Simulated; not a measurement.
# The cost of calculations on C4H12GeO4

C4H12GeO4 has 21 atoms, and is taken here as neutral and with spin multiplicity 1. A run at the CCSD(T)/def2-TZVPP level took 39 s, on one NVIDIA H100 GPU and 4 threads of an AMD EPYC 7R13 (Zen 3).

Neighbour distances include: Ge–O 1.75 to 1.76 Å, C–O 1.43 Å, C–C 1.52 to 1.53 Å, O–H 0.96 Å. Single points, run with an electronic-structure code. Settings: def2-TZVPP. Each run used one NVIDIA H100 GPU and 4 threads of an AMD EPYC 7R13 (Zen 3).

| Method | Energy (hartree) | Dipole (D) | Wall time | Notes |
| --- | --- | --- | --- | --- |
| PBE-D4 | −2537.03258 | 0.71 | 2.0 s | also forces |
| r²SCAN-D4 | −2537.63030 | 0.76 | 2.4 s | also forces |
| B3LYP-D4 | −2537.95331 | 0.77 | 2.1 s | also forces |
| PBE0-D4 | −2537.11157 | 0.76 | 2.1 s | also forces |
| ωB97M-V | −2537.58771 | 0.75 | 3.3 s | also forces |
| PBE-QIDH | −2536.72049 | – | 2.7 s |  |
| MP2 | −2535.52014 | – | 1.9 s |  |
| CCSD(T) | −2535.63628 | – | 39 s |  |

No ratio to PBE-D4 is drawn for the higher levels, because of different settings or a GPU on a shared host.

Times are wall-clock times, each measured once on a shared host, where other jobs can slow it. Other jobs may have used the GPU too. The program was a development build of December 2026, and later builds may differ in speed. Unless noted, its times include a search for a lower state from other starts. Results belong to these settings; their convergence is not shown here.
